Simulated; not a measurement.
# Timings for C2H5Ge: PBE, CCSD(T) and more

C2H5Ge has 8 atoms, and is taken here as neutral and with spin multiplicity 2. A run at the CCSD(T)/def2-TZVPP level (180 basis functions) needed 1.9 min, on 4 threads of an Arm Neoverse V2. Every run below took under five minutes.

Neighbour distances: C–C 1.20 Å, Ge–H 1.54 Å, C–H 1.06 Å. No bond of normal length joins C2H2 and GeH3, which come within 3.53 Å. The geometry need not be a minimum. Single points, run with an electronic-structure code. Settings: unrestricted. Hardware for each run: 4 threads of an Arm Neoverse V2.

| Method | Basis | Energy (hartree) | Correlation energy (hartree) | Wall time | Notes |
| --- | --- | --- | --- | --- | --- |
| LDA | def2-TZVPP (180 functions) | −2152.16887 | – | 0.90 s |  |
| PBE-D4 | def2-TZVPP (180 functions) | −2155.67867 | – | 1.6 s |  |
| B97M-V | def2-TZVPP (180 functions) | −2155.71951 | – | 7.5 s |  |
| r²SCAN-D4 | def2-TZVPP (180 functions) | −2156.04568 | – | 3.9 s |  |
| HF | STO-3G (33 functions) | −2129.29275 | – | 0.30 s |  |
| B3LYP-D4 | def2-TZVPP (180 functions) | −2156.17083 | – | 2.5 s |  |
| PBE0-D4 | def2-TZVPP (180 functions) | −2155.74174 | – | 2.6 s |  |
| ωB97M-V | def2-TZVPP (180 functions) | −2155.94237 | – | 7.5 s |  |
| B2PLYP | def2-TZVPP (180 functions) | −2155.66523 | – | 3.6 s | 11 frozen orbitals |
| MP2 | def2-QZVPP (353 functions) | −2154.80952 | −0.84358 | 16 s | 11 frozen orbitals |
| RPA@PBE | def2-TZVPP (180 functions) | −2154.81260 | −0.93713 | 4.2 s | 11 frozen orbitals |
| CCSD(T) | def2-TZVPP (180 functions) | −2154.53415 | −0.61412 | 1.9 min | 11 frozen orbitals |

No ratio to PBE-D4/def2-TZVPP is drawn for the higher levels, because of different settings or searches for a lower state.

The CCSD(T)/def2-TZVPP run was launched with `dft run in.yaml --threads 4 --pin off --events-out ev --progress --plain --max-ram 9574MiB`.

Each time is the wall time of a single run on a shared host, where other jobs can slow it. The times of the program are those of a development build of December 2026. Unless noted, its times include a search for a lower state from other starts. Results belong to these settings; their convergence is not shown here.
